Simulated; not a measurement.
# The cost of calculations on Si2H6OF4

Si2H6OF4 has 13 atoms, and is taken here as neutral and with spin multiplicity 1. A run at the CCSD(T)/def2-TZVPP level (323 basis functions) finished in 6.0 s, on one NVIDIA H100 GPU and 4 threads of an AMD EPYC 7R13 (Zen 3). Every run below took under ten seconds.

Neighbour distances: Si–F 1.58 to 1.93 Å, Si–O 1.71 to 1.73 Å, Si–H 1.46 to 1.48 Å, O–H 1.17 Å. No bond of normal length joins Si2H5OF3, H and F, which come within 1.11 Å. The geometry comes from a search for a transition state. Single points, computed with an electronic-structure code.

| Method | Basis | Energy (hartree) | Correlation energy (hartree) | HOMO–LUMO gap (eV) | Wall time | Hardware | Notes |
| --- | --- | --- | --- | --- | --- | --- | --- |
| BLYP-D4 | def2-TZVPP (323 functions) | −1057.62225 | – | – | 1.5 s | 1 × NVIDIA H100 + 4 threads, AMD EPYC 7R13 (Zen 3) |  |
| PBE-D4 | def2-TZVPP (323 functions) | −1056.89859 | – | – | 1.5 s | 1 × NVIDIA H100 + 4 threads, AMD EPYC 7R13 (Zen 3) |  |
| B97M-V | def2-TZVPP (323 functions) | −1057.33407 | – | – | 2.0 s | 1 × NVIDIA H100 + 4 threads, AMD EPYC 7R13 (Zen 3) |  |
| r²SCAN-D4 | def2-TZVPP (323 functions) | −1057.41422 | – | – | 1.6 s | 1 × NVIDIA H100 + 4 threads, AMD EPYC 7R13 (Zen 3) |  |
| HF | STO-3G (49 functions) | −1040.73041 | – | – | 0.36 s | 4 threads, AMD EPYC 7R13 (Zen 3) |  |
| B3LYP-D4 | def2-TZVPP (323 functions) | −1057.72259 | – | – | 1.7 s | 1 × NVIDIA H100 + 4 threads, AMD EPYC 7R13 (Zen 3) |  |
| PBE0-D4 | def2-TZVPP (323 functions) | −1056.95524 | – | 9.48 | 2.0 s | 1 × NVIDIA H100 + 4 threads, AMD EPYC 7R13 (Zen 3) |  |
| ωB97M-V | def2-TZVPP (323 functions) | −1057.49214 | – | – | 2.8 s | 1 × NVIDIA H100 + 4 threads, AMD EPYC 7R13 (Zen 3) |  |
| B2PLYP | def2-TZVPP (323 functions) | −1057.16399 | – | – | 2.4 s | 1 × NVIDIA H100 + 4 threads, AMD EPYC 7R13 (Zen 3) | 15 frozen orbitals |
| MP2 | def2-QZVPP (605 functions) | −1056.15975 | −1.68698 | – | 3.0 s | 1 × NVIDIA H100 + 4 threads, AMD EPYC 7R13 (Zen 3) | 15 frozen orbitals |
| RPA@PBE | def2-TZVPP (323 functions) | −1056.72146 | −2.39475 | – | 2.3 s | 1 × NVIDIA H100 + 4 threads, AMD EPYC 7R13 (Zen 3) | 15 frozen orbitals |
| CCSD(T) | def2-TZVPP (323 functions) | −1056.05369 | −1.62219 | – | 6.0 s | 1 × NVIDIA H100 + 4 threads, AMD EPYC 7R13 (Zen 3) | 15 frozen orbitals |

No ratio to PBE-D4/def2-TZVPP is drawn for the higher levels, because of different settings or a GPU on a shared host.

The CCSD(T)/def2-TZVPP run was launched with `dft run in.yaml --threads 4 --pin off --events-out ev --progress --plain --max-ram 46080MiB --backend cuda --devices 0, --max-vram 37GiB`.

Times are wall-clock times, each measured once on a shared host, where other jobs can slow it. Other jobs may have used the GPU too. The times of the program are those of a development build of December 2026. Unless noted, its times include a search for a lower state from other starts. The results hold for the settings shown, and need not be converged.
